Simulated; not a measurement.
# How long does CCSD(T) take for C2HGeTe?

C2HGeTe (SMILES C#[C][Ge]=[Te]) has 5 atoms, and is taken here as neutral and with spin multiplicity 2. A run at the CCSD(T)/def2-SVP level (91 basis functions) needed 20 s, on 2 threads of an Intel Xeon 6975P-C (Granite Rapids). Every run below took under a minute.

Neighbour distances: Ge–Te 2.55 Å, Ge–C 1.94 Å, C–C 1.22 Å, C–H 1.08 Å. Single points, run with an electronic-structure code. Settings: unrestricted; core potential. Each one ran with 2 threads of an Intel Xeon 6975P-C (Granite Rapids).

| Method | Basis | Energy (hartree) | Correlation energy (hartree) | Dipole (D) | Wall time | Notes |
| --- | --- | --- | --- | --- | --- | --- |
| PBE0 | def2-TZVPD (196 functions) | −2421.45741 | – | 0.60 | 19 s | also forces |
| MP2 | def2-TZVPP (174 functions) | −2419.62936 | −0.95803 | – | 21 s | 15 frozen orbitals |
| CCSD(T) | def2-SVP (91 functions) | −2418.90369 | −0.59412 | – | 20 s | 15 frozen orbitals |

No ratio to PBE0/def2-TZVPD is drawn for MP2/def2-TZVPP or CCSD(T)/def2-SVP, since the runs differ in settings.

Another geometry was used too. Neighbour distances: Ge–Te 2.51 Å, Ge–C 1.95 Å, C–C 1.21 Å, C–H 1.05 Å. Single point, computed with an electronic-structure code. Settings: def2-SVP (91 functions); unrestricted; no search from other starts; core potential. r²SCAN-D4 took 1.8 s on 2 threads of an Intel Xeon 6975P-C (Granite Rapids). Result: energy −2421.50027 hartree.

The CCSD(T)/def2-SVP run was launched with `dft run input.yaml --threads 2 --pin off --max-ram 4350MiB --events-out events.jsonl --progress --plain --runs-dir runs`.

Times are wall-clock times, each measured once on a shared host, where other jobs can slow it. The program was a development build of December 2026, and later builds may differ in speed. Unless noted, its times include a search for a lower state from other starts. Results belong to these settings; their convergence is not shown here.
